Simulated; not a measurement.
# Timings for C4H5ClSi: r²SCAN, CCSD(T) and more

C4H5ClSi (SMILES Cl[SiH]1C=CC=C1) has 11 atoms, and is taken here as neutral and with spin multiplicity 1. A run at the CCSD(T)/def2-SVP level (117 basis functions) finished in 33 s, on 2 threads of an Intel Xeon at 2.5 GHz (Skylake/Cascade Lake). Every run below took under a minute.

Neighbour distances include: Si–Cl 2.08 Å, Si–C 1.87 Å, C–C 1.35 to 1.49 Å, Si–H 1.49 Å. Single points, run with an electronic-structure code. Each run used 2 threads of an Intel Xeon at 2.5 GHz (Skylake/Cascade Lake).
- MP2 (def2-TZVPP, 278 functions; 14 frozen orbitals): 34 s; energy −903.84763 hartree, correlation energy −0.93014 hartree
- CCSD(T) (def2-SVP, 117 functions; 14 frozen orbitals): 33 s; energy −903.31015 hartree, correlation energy −0.82525 hartree

No ratio is drawn from the two times, since the runs differ in settings.

Another geometry was used too. Neighbour distances include: Si–Cl 2.02 Å, Si–C 1.89 Å, C–C 1.34 to 1.46 Å, Si–H 1.46 Å. Single point, computed with an electronic-structure code. Settings: def2-SVP (117 functions); no search from other starts. r²SCAN-D4 took 5.7 s on 2 threads of an Intel Xeon at 2.5 GHz (Skylake/Cascade Lake). Result: energy −904.63927 hartree, HOMO–LUMO gap 3.38 eV.

The CCSD(T)/def2-SVP run was launched with `dft run input.yaml --threads 2 --pin off --max-ram 5220MiB --events-out events.jsonl --progress --plain --runs-dir runs`.

Each time is the wall time of a single run on a host shared with other jobs, which makes it rough. The program was a development build of December 2026, and later builds may differ in speed. Unless noted, its times include a search for a lower state from other starts. Results belong to these settings; their convergence is not shown here.
